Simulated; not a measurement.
# The cost of calculations on BNH3SeF

BNH3SeF (SMILES NB(F)[SeH]) has 7 atoms, and is taken here as neutral and with spin multiplicity 1. A run at the CCSD(T)/def2-TZVPP level (183 basis functions) needed 76 s, on 2 threads of an AMD EPYC 7R32. Every run below took under five minutes.

Neighbour distances include: B–Se 1.97 Å, B–F 1.34 Å, B–N 1.39 Å, Se–H 1.47 Å. Single points, computed with an electronic-structure code. Each run used 2 threads of an AMD EPYC 7R32.

| Method | Basis | Energy (hartree) | Correlation energy (hartree) | HOMO–LUMO gap (eV) | Dipole (D) | Wall time | Notes |
| --- | --- | --- | --- | --- | --- | --- | --- |
| BLYP-D4 | def2-TZVPP (183 functions) | −2583.02223 | – | 5.00 | – | 1.9 s |  |
| revPBE-D4 | def2-TZVPP (183 functions) | −2582.76823 | – | 5.16 | – | 1.9 s |  |
| B97M-V | def2-TZVPP (183 functions) | −2582.54270 | – | 5.66 | – | 6.5 s |  |
| r²SCAN-D4 | def2-TZVPP (183 functions) | −2582.91781 | – | 5.82 | 2.00 | 4.1 s | also forces |
| HSE06-D4 | def2-TZVPP (183 functions) | −2582.53512 | – | 6.41 | – | 3.0 s |  |
| PBE0-D4 | def2-TZVPP (183 functions) | −2582.54091 | – | 7.18 | – | 2.7 s |  |
| ωB97X-V | def2-TZVPP (183 functions) | −2582.73546 | – | 11.45 | – | 8.5 s |  |
| B2PLYP | def2-TZVPP (183 functions) | −2582.51693 | – | – | – | 6.0 s | 12 frozen orbitals |
| MP2 | def2-QZVPP (350 functions) | −2581.61626 | −1.18140 | – | – | 18 s | 12 frozen orbitals |
| RPA@PBE | def2-TZVPP (183 functions) | −2581.61107 | −1.28183 | – | – | 4.0 s | 12 frozen orbitals |
| CCSD(T) | def2-TZVPP (183 functions) | −2581.25907 | −0.87971 | – | – | 76 s | 12 frozen orbitals |

At the same numerical settings on the same kind of machine, B2PLYP/def2-TZVPP took about 3.1 times as long as BLYP-D4/def2-TZVPP, RPA@PBE/def2-TZVPP about 2.1 times and CCSD(T)/def2-TZVPP about 39 times. No ratio to BLYP-D4/def2-TZVPP is drawn for r²SCAN-D4/def2-TZVPP or MP2/def2-QZVPP, since the runs differ in settings.

The CCSD(T)/def2-TZVPP run was launched with `dft run in.yaml --threads 2 --pin off --events-out ev --progress --plain --max-ram 4352MiB`.

Each time is the wall time of a single run on a host shared with other jobs, which makes it rough. The times of the program are those of a development build of December 2026. Unless noted, its times include a search for a lower state from other starts. Results belong to these settings; their convergence is not shown here.
